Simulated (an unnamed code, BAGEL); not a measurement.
# How long does ωB97X take for C2H4SSi?

C2H4SSi has 8 atoms, and is taken here with a charge of +1 and with spin multiplicity 2. A run at the ωB97X/aug-cc-pVDZ level (136 basis functions) needed 48 s in the unnamed code, on 2 threads of an Intel Xeon at 2.5 GHz.

Neighbour distances include: C–S 1.72 Å, Si–C 1.80 to 1.81 Å, C–C 1.34 Å, S–H 1.34 Å. Single point with forces, computed with the unnamed code. Settings: aug-cc-pVDZ (136 functions); unrestricted. ωB97X took 48 s on 2 threads of an Intel Xeon at 2.5 GHz. Result: energy −765.87246 hartree.

Neighbour distances include: C–S 1.72 Å, Si–C 1.80 to 1.81 Å, C–C 1.34 Å, S–H 1.34 Å. Single point, computed with BAGEL 1.2.2. Settings: def2-SVP (84 functions); restricted open-shell; density fitting with qzvpp-jkfit. HF took 3.6 s on 1 thread of an Arm Neoverse V2. Result: energy −763.87083 hartree.

The ωB97X/aug-cc-pVDZ run was launched with `dft run in.yaml --threads 2 --pin off --events-out ev --progress --plain --max-ram 4352MiB`.

Each time is the wall time of a single run on a shared host, where other jobs can slow it. The times of the unnamed code are those of a development build of December 2026. Unless noted, its times include a search for a lower state from other starts. Results belong to these settings; their convergence is not shown here.
